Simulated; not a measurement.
# How long does r²SCAN take for YPd5Al2?

The system is a crystal of composition YPd5Al2. A relaxation of cell and atoms at the r²SCAN level (8 atoms, 12×12×12 k mesh) took 6.2 min, on 2 threads of an Arm Neoverse V1.

Starting cell: 8 atoms, space group I4/mmm, edges of 7.992 Å, angles of 150.2°, 150.2° and 42.7°, 15.73 Å³ per atom. Relaxations of cell and atoms, computed with an electronic-structure code. Settings: no spin polarisation.

| Method | Basis | k mesh | Relaxed volume (Å³/atom) | Gap (eV) | Wall time | Hardware | Notes |
| --- | --- | --- | --- | --- | --- | --- | --- |
| PBE | PAW, 420 eV | 14×14×14 | 16.09 | none | 12 min | 1 thread, Arm Neoverse V1 |  |
| r²SCAN | PAW, 500 eV | 12×12×12 | 15.71 | none | 6.2 min | 2 threads, Arm Neoverse V1 | also fields on a grid |

No cost ratio is given, since the runs differ in hardware and settings.

The r²SCAN run was launched with `dft run input.yaml --threads 2 --pin off --max-ram 5120MiB --backend cpu --events-out ev --progress --plain --runs-dir out`.

Times are wall-clock times, each measured once on a host shared with other jobs, which makes it rough. The times of the program are those of a development build of December 2026. Results belong to these settings; their convergence is not shown here.
